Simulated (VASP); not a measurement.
# What PBE and r²SCAN cost for Li16F

The system is a supercell of composition Li16F. A run at the r²SCAN level (17 atoms, 2×2×2 k mesh) needed 20 min in VASP, with 1 MPI rank on an Intel Xeon.

Starting cell: 17 atoms, edges of 6.980 Å, angles of 90°, 20.00 Å³ per atom. Relaxation of the atoms, run with VASP 6.6.1. Settings: plane waves to 520 eV with PAW (F, Li_sv); a 3×3×3 k mesh; no spin polarisation. PBE took 15 min with 1 MPI rank on an Intel Xeon (Emerald Rapids). Result: no gap.

Cell: 17 atoms, edges of 6.980 Å, angles of 90°, 20.00 Å³ per atom. Its atoms' positions may differ from those above. Single point with forces, stress and fields on a grid, run with VASP 6.6.1. Settings: plane waves to 720 eV with PAW (F, Li_sv); a 2×2×2 k mesh; no spin polarisation. r²SCAN took 20 min with 1 MPI rank on an Intel Xeon. Result: no gap, pressure 0.4 GPa, largest force 0.860 eV/Å.

The forces show that the atoms are well away from equilibrium. The time of r²SCAN includes a first step with PBE, which took 3.0 min.

Each step of the r²SCAN run was launched with `mpirun -np 1 vasp_std > vasp.out`.

Each time is the wall time of a single run on a shared host, where other jobs can slow it. The 2×2×2 mesh is coarse, and a denser one would cost more. The results hold for the settings shown, and need not be converged.
